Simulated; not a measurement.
# How long does CCSD(T) take for Cu2Br?

Cu2Br has 3 atoms, and is taken here as neutral and with spin multiplicity 2. A run at the CCSD(T)/def2-TZVP level (138 basis functions) needed 32 s, on 4 threads of an Arm Neoverse V2, building on an earlier run. Every run below took under a minute.

Neighbour distances: Cu–Br 2.33 Å. Single points, computed with an electronic-structure code. Settings: def2-TZVP (138 functions); unrestricted; no search from other starts; started from an earlier run. Each one ran with 4 threads of an Arm Neoverse V2.

| Method | Energy (hartree) | Correlation energy (hartree) | Wall time | Notes |
| --- | --- | --- | --- | --- |
| LDA | −5846.15283 | – | 1.2 s |  |
| BLYP-D4 | −5855.46531 | – | 2.9 s |  |
| r²SCAN-D4 | −5855.18341 | – | 6.5 s |  |
| PBE0-D4 | −5854.44336 | – | 2.8 s |  |
| CCSD(T) | −5851.36160 | −1.04400 | 32 s | 27 frozen orbitals |

No ratio to LDA is drawn for r²SCAN-D4, PBE0-D4 or CCSD(T), because of different settings or a start from an earlier run. The T1 diagnostic reaches 0.046, so coupled cluster is less dependable here than usual.

The CCSD(T) run was launched with `dft run in.yaml --threads 4 --pin off --events-out ev --progress --plain --max-ram 3916MiB`.

Times are wall-clock times, each measured once on a shared host, where other jobs can slow it. The times of the program are those of a development build of December 2026. The results hold for the settings shown, and need not be converged.
